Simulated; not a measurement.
How long does HSE06 take for Al48N47Se?

The system is a supercell of composition Al48N47Se. A run at the HSE06 level (96 atoms, 1×1×1 shifted k mesh) finished in 5.5 min, on 8 threads of an Intel Xeon Platinum 8259CL (Cascade Lake), building on an earlier run. Every run below took under ten minutes.

Cell: 96 atoms, edges of 10.842, 10.842 and 10.035 Å, angles of 90°, 90° and 120°, 10.64 Å³ per atom. Single points with forces, run with an electronic-structure code. Settings: spin-polarised; total moment held. Each one ran with 8 threads of an Intel Xeon Platinum 8259CL (Cascade Lake).

Method  Basis                         k mesh         Gap (eV)  Largest force (eV/Å)  Net moment (μB)  Wall time  Notes
PBE     PAW (an earlier set), 420 eV  2×2×2 shifted  0.74      0.094                 1.00             87 s       started from an earlier run; also populations, field gradients and analysis of states
r²SCAN  PAW (an earlier set), 500 eV  1×1×1 shifted  1.62      0.123                 1.00             42 s
HSE06   PAW (an earlier set), 420 eV  1×1×1 shifted  2.03      0.094                 1.00             5.5 min    started from an earlier run; also populations, field gradients and analysis of states

No ratio to PBE is drawn for r²SCAN or HSE06, since the runs differ in settings.

The HSE06 run was launched with:
    dft run input.yaml --threads 8 --pin off --max-ram 19783MiB --backend cpu --events-out ev --progress --plain --runs-dir out

Each time is the wall time of a single run on a shared host, where other jobs can slow it. The program was a development build of December 2026, and later builds may differ in speed. With spin, its times can include a search for a lower state. Gaps lie between the cell's highest filled and lowest empty level on the k mesh. The results hold for the settings shown, and need not be converged.
